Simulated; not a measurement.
# Timings for CH5OSSi: LDA, CCSD(T) and more

CH5OSSi (SMILES CO[SiH]S) has 9 atoms, and is taken here as neutral and with spin multiplicity 2. A run at the CCSD(T)/def2-TZVPP level (216 basis functions) needed 2.9 min, on 4 threads of an AMD EPYC 7B13 (Zen 3). Every run below took under five minutes.

Neighbour distances include: Si–S 2.13 Å, Si–O 1.64 Å, C–O 1.41 Å, S–H 1.34 Å. Single points, run with an electronic-structure code. Settings: unrestricted. Each one ran with 4 threads of an AMD EPYC 7B13 (Zen 3).

| Method | Basis | Energy (hartree) | Correlation energy (hartree) | Dipole (D) | Wall time | Notes |
| --- | --- | --- | --- | --- | --- | --- |
| LDA | def2-TZVPP (216 functions) | −800.64388 | – | – | 1.4 s |  |
| revPBE-D4 | def2-TZVPP (216 functions) | −803.95484 | – | – | 2.2 s |  |
| B97M-V | def2-TZVPP (216 functions) | −803.90419 | – | – | 8.0 s |  |
| r²SCAN-D4 | def2-TZVPP (216 functions) | −803.99238 | – | 1.79 | 4.6 s | also forces |
| HF | pcseg-2 (198 functions) | −802.19223 | – | 2.26 | 2.1 s | no search from other starts; also forces |
| HSE06-D4 | def2-TZVPP (216 functions) | −803.69854 | – | – | 3.9 s |  |
| PBE0-D4 | def2-TZVPP (216 functions) | −803.71874 | – | – | 3.7 s |  |
| r²SCAN0-D4 | def2-TZVPP (216 functions) | −803.96943 | – | – | 6.0 s |  |
| PBE-QIDH | def2-TZVPP (216 functions) | −803.52477 | – | – | 4.7 s | 12 frozen orbitals |
| MP2 | def2-QZVPP (404 functions) | −802.97150 | −0.74285 | – | 20 s | 12 frozen orbitals |
| RPA@PBE | def2-TZVPP (216 functions) | −803.31399 | −1.16829 | – | 5.0 s | 12 frozen orbitals |
| CCSD(T) | def2-TZVPP (216 functions) | −802.96483 | −0.76254 | – | 2.9 min | 12 frozen orbitals |

No ratio to LDA/def2-TZVPP is drawn for the higher levels, because of different settings or searches for a lower state.

The CCSD(T)/def2-TZVPP run was launched with `dft run in.yaml --threads 4 --pin off --events-out ev --progress --plain --max-ram 10444MiB`.

Times are wall-clock times, each measured once on a host shared with other jobs, which makes it rough. The program was a development build of December 2026, and later builds may differ in speed. Unless noted, its times include a search for a lower state from other starts. The results hold for the settings shown, and need not be converged.
